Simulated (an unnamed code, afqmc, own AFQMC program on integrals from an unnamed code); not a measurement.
TiIF2 at 8 levels of theory: results, times and hardware

TiIF2 has 4 atoms, and is taken here as neutral and with spin multiplicity 2. A run at the AFQMC/CISD/def2-TZVP level (157 basis functions) finished in afqmc, building on an earlier run.

Neighbour distances: Ti–I 2.58 Å, Ti–F 1.74 Å. Single points, run with the unnamed code. Settings: unrestricted; core potential.

Method   Basis                       Energy (hartree)  Correlation energy (hartree)  Wall time  Hardware                                            Notes
PBE      def2-TZVP (157 functions)   −1346.73854       –                             6.0 s      2 threads, AMD EPYC 7R13 (Zen 3)
r²SCAN   def2-TZVP (157 functions)   −1347.16457       –                             13 s       2 threads, AMD EPYC 7R13 (Zen 3)
B3LYP    def2-TZVP (157 functions)   −1347.26467       –                             14 s       2 threads, AMD EPYC 7R13 (Zen 3)
PBE0     def2-TZVP (157 functions)   −1346.77174       –                             16 s       2 threads, AMD EPYC 7R13 (Zen 3)
ωB97M-V  def2-TZVP (157 functions)   −1347.02602       –                             49 s       2 threads, AMD EPYC 7R13 (Zen 3)
B2PLYP   def2-TZVP (157 functions)   −1346.52355       –                             16 s       2 threads, AMD EPYC 7R13 (Zen 3)                    20 frozen orbitals
CCSD(T)  def2-TZVPP (176 functions)  −1345.05733       −0.77960                      28 s       1 × NVIDIA H100 + 2 threads, AMD EPYC 7R13 (Zen 3)  20 frozen orbitals
CCSD(T)  def2-QZVPP (289 functions)  −1345.15672       −0.85275                      37 s       1 × NVIDIA H100 + 2 threads, AMD EPYC 7R13 (Zen 3)  20 frozen orbitals

No ratio to PBE/def2-TZVP is drawn for the higher levels, because of different hardware or settings or searches for a lower state.

The geometry is the same as above. Single point, computed with afqmc (an in-house AFQMC program). Settings: def2-TZVP (157 functions); unrestricted; 25 correlated electrons; integrals made beforehand; AFQMC/CISD (phaseless, with the CISD trial state; statistical error 0.69 millihartree). Result: energy −1345.04730 hartree.

Neighbour distances at the start: Ti–I 2.72 Å, Ti–F 1.89 Å. Geometry optimisation, computed with the unnamed code. Settings: def2-SVP (85 functions); unrestricted; core potential. PBE0 took 14 s on one NVIDIA H100 GPU and 2 threads of an AMD EPYC 7R13 (Zen 3). Result: energy −1346.40100 hartree, dipole 0.58 D.

The AFQMC/CISD/def2-TZVP run was launched with:
    afqmc ham --method phaseless --trial cisd --walkers 400 --populations 10 --least-time 60 --time-step 0.005 --steps-per-block 50 --equilibration-blocks 40 --max-blocks 4000 --target-error 0.0003 --factor-cut 1e-05 --start spin_pure --seed 7392 --release-times 0.24,0.48,0.8,1.2 --release-step 0.04 --release-every 5 --taylor-order 6

Each time is the wall time of a single run on a host shared with other jobs, which makes it rough. Other jobs may have used the GPU too. The times of the unnamed code are those of a development build of December 2026. Unless noted, its times include a search for a lower state from other starts. The results hold for the settings shown, and need not be converged.
